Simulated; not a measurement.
# What HF and r²SCAN cost for ZnAlSiH2

ZnAlSiH2 has 5 atoms, and is taken here as neutral and with spin multiplicity 2. A run at the r²SCAN-D4/def2-SVP level (77 basis functions) took 9.0 s, on 1 thread of an AMD EPYC 7R43 (Zen 3). Every run below took under a minute.

Neighbour distances include: Zn–Si 2.42 Å, Zn–Al 2.69 Å, Al–Si 2.36 Å, Zn–H 1.65 Å. Single points, computed with an electronic-structure code. Settings: unrestricted. Hardware for each run: 1 thread of an AMD EPYC 7R43 (Zen 3).

| Method | Basis | Energy (hartree) | Wall time | Notes |
| --- | --- | --- | --- | --- |
| r²SCAN-D4 | def2-SVP (77 functions) | −2311.92852 | 9.0 s | no search from other starts |
| HF | STO-3G (38 functions) | −2283.13870 | 38 s |  |

No ratio is drawn from the two times, since the runs differ in settings. ⟨S²⟩ of the unrestricted determinant reaches 2.58, against 0.75 for a pure spin state.

The r²SCAN-D4/def2-SVP run was launched with `dft run input.yaml --threads 1 --pin off --max-ram 2610MiB --events-out events.jsonl --progress --plain --runs-dir runs`.

Each time is the wall time of a single run on a host shared with other jobs, which makes it rough. The times of the program are those of a development build of December 2026. Unless noted, its times include a search for a lower state from other starts. The results hold for the settings shown, and need not be converged.
